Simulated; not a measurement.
# How long does CCSD(T) take for CuCl2?

CuCl2 has 3 atoms, and is taken here as neutral and with spin multiplicity 4, which need not be its ground state. A run at the CCSD(T)/def2-TZVPP level (148 basis functions) finished in 11 s, on 4 threads of an Intel Xeon Platinum 8581C (Emerald Rapids), building on an earlier run. Every run below took under a minute.

Neighbour distances: Cu–Cl 2.31 Å. Single points, computed with an electronic-structure code. Settings: unrestricted; started from an earlier run. Each one ran with 4 threads of an Intel Xeon Platinum 8581C (Emerald Rapids).

| Method | Basis | Energy (hartree) | Correlation energy (hartree) | Wall time | Notes |
| --- | --- | --- | --- | --- | --- |
| BLYP-D4 | def2-TZVP (119 functions) | −2560.97948 | – | 1.0 s | no search from other starts |
| PBE-D4 | def2-TZVP (119 functions) | −2560.26156 | – | 0.95 s | no search from other starts |
| r²SCAN-D4 | def2-TZVP (119 functions) | −2560.80627 | – | 2.1 s | no search from other starts |
| B3LYP-D4 | def2-TZVP (119 functions) | −2560.95375 | – | 1.6 s | no search from other starts |
| PBE0-D4 | def2-TZVP (119 functions) | −2560.32457 | – | 3.2 s |  |
| r²SCAN0-D4 | def2-TZVP (119 functions) | −2560.74447 | – | 3.9 s | no search from other starts |
| PBE-QIDH | def2-TZVP (119 functions) | −2559.85245 | – | 2.9 s | 19 frozen orbitals; no search from other starts |
| MP2 | def2-TZVP (119 functions) | −2558.62845 | −0.68463 | 1.4 s | 19 frozen orbitals; no search from other starts |
| RPA@PBE | def2-TZVP (119 functions) | −2558.94963 | −1.14726 | 1.4 s | 19 frozen orbitals; no search from other starts |
| CCSD(T) | def2-TZVPP (148 functions) | −2558.75413 | −0.80510 | 11 s | 19 frozen orbitals; no search from other starts |

No ratio to PBE-D4/def2-TZVP is drawn for the higher levels, because of different settings or a start from an earlier run.

The CCSD(T)/def2-TZVPP run was launched with `dft run in.yaml --threads 4 --pin off --events-out ev --progress --plain --max-ram 3916MiB`.

Times are wall-clock times, each measured once on a host shared with other jobs, which makes it rough. The times of the program are those of a development build of December 2026. Unless noted, its times include a search for a lower state from other starts. Results belong to these settings; their convergence is not shown here.
